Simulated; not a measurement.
# The cost of calculations on CH2AlSeSi

CH2AlSeSi (SMILES [CH2][Si][Al][Se]) has 6 atoms, and is taken here as neutral and with spin multiplicity 2. A run at the r²SCAN-D4/def2-SVP level (92 basis functions) needed 3.3 s, on 2 threads of an Arm Neoverse V2. Every run below took under ten seconds.

Neighbour distances: Al–Se 2.20 Å, Al–Si 2.41 Å, Si–C 1.77 Å, C–H 1.08 Å. Single points, run with an electronic-structure code. Settings: unrestricted. Each one ran with 2 threads of an Arm Neoverse V2.

| Method | Basis | Energy (hartree) | Wall time | Notes |
| --- | --- | --- | --- | --- |
| r²SCAN-D4 | def2-SVP (92 functions) | −2972.16778 | 3.3 s | no search from other starts |
| HF | STO-3G (43 functions) | −2936.65750 | 1.9 s |  |

No cost ratio is given, since the runs differ in settings. ⟨S²⟩ of the unrestricted determinant reaches 1.47, against 0.75 for a pure spin state.

The r²SCAN-D4/def2-SVP run was launched with `dft run input.yaml --threads 2 --pin off --max-ram 4350MiB --events-out events.jsonl --progress --plain --runs-dir runs`.

Each time is the wall time of a single run on a shared host, where other jobs can slow it. The times of the program are those of a development build of December 2026. Unless noted, its times include a search for a lower state from other starts. Results belong to these settings; their convergence is not shown here.
